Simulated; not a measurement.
# The cost of calculations on B2SiH4O

B2SiH4O has 8 atoms, and is taken here with a charge of +1 and with spin multiplicity 2. A run at the MP2/def2-QZVPP level (361 basis functions) needed 32 s, on 2 threads of an Arm Neoverse V1.

Neighbour distances include: Si–O 1.77 Å, B–Si 1.94 to 1.95 Å, B–O 1.32 Å, Si–H 1.48 Å. Single points, run with an electronic-structure code. Settings: unrestricted. Each run used 2 threads of an Arm Neoverse V1.

| Method | Basis | Energy (hartree) | Correlation energy (hartree) | Wall time | Notes |
| --- | --- | --- | --- | --- | --- |
| PBE-D4 | def2-TZVPP (191 functions) | −416.21522 | – | 5.0 s |  |
| r²SCAN-D4 | def2-TZVPP (191 functions) | −416.43119 | – | 10 s |  |
| B3LYP-D4 | def2-TZVPP (191 functions) | −416.56787 | – | 6.0 s |  |
| PBE0-D4 | def2-TZVPP (191 functions) | −416.25255 | – | 5.5 s |  |
| ωB97M-V | def2-TZVPP (191 functions) | −416.45172 | – | 19 s |  |
| B2PLYP | def2-TZVPP (191 functions) | −416.30640 | – | 10 s | 8 frozen orbitals |
| MP2 | def2-TZVPP (191 functions) | −415.74767 | −0.50796 | 5.0 s | 8 frozen orbitals |
| MP2 | def2-QZVPP (361 functions) | −415.79989 | −0.54511 | 32 s | 8 frozen orbitals |

No ratio to PBE-D4/def2-TZVPP is drawn for the higher levels, because of different settings or searches for a lower state.

The MP2/def2-QZVPP run was launched with `dft run in.yaml --threads 2 --pin off --events-out ev --progress --plain --max-ram 4352MiB`.

Times are wall-clock times, each measured once on a host shared with other jobs, which makes it rough. The program was a development build of December 2026, and later builds may differ in speed. Unless noted, its times include a search for a lower state from other starts. The results hold for the settings shown, and need not be converged.
